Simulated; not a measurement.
# CHISi: results and run times by method

CHISi has 4 atoms, and is taken here as neutral and with spin multiplicity 1. A run at the CCSD(T)/def2-TZVPP level (137 basis functions) took 22 s, on 2 threads of an Arm Neoverse V2. Every run below took under a minute.

Neighbour distances: Si–I 2.48 Å, C–I 2.51 Å, Si–C 1.74 Å, Si–H 1.49 Å. Single points, run with an electronic-structure code. Settings: def2-TZVPP (137 functions); core potential. Each one ran with 2 threads of an Arm Neoverse V2.

| Method | Energy (hartree) | Correlation energy (hartree) | HOMO–LUMO gap (eV) | Wall time | Notes |
| --- | --- | --- | --- | --- | --- |
| PBE-D4 | −625.55268 | – | – | 1.1 s |  |
| r²SCAN-D4 | −625.81656 | – | – | 2.9 s |  |
| B3LYP-D4 | −625.86918 | – | – | 1.7 s |  |
| PBE0-D4 | −625.59223 | – | 3.60 | 1.7 s |  |
| ωB97M-V | −625.69212 | – | – | 6.5 s |  |
| CCSD(T) | −624.64831 | −0.78525 | – | 22 s | 10 frozen orbitals |

At the same numerical settings on the same kind of machine, r²SCAN-D4 took about 2.5 times as long as PBE-D4, ωB97M-V about 5.7 times and CCSD(T) about 19 times.

The CCSD(T) run was launched with `dft run in.yaml --threads 2 --pin off --events-out ev --progress --plain --max-ram 4352MiB`.

Each time is the wall time of a single run on a shared host, where other jobs can slow it. The program was a development build of December 2026, and later builds may differ in speed. Unless noted, its times include a search for a lower state from other starts. The results hold for the settings shown, and need not be converged.
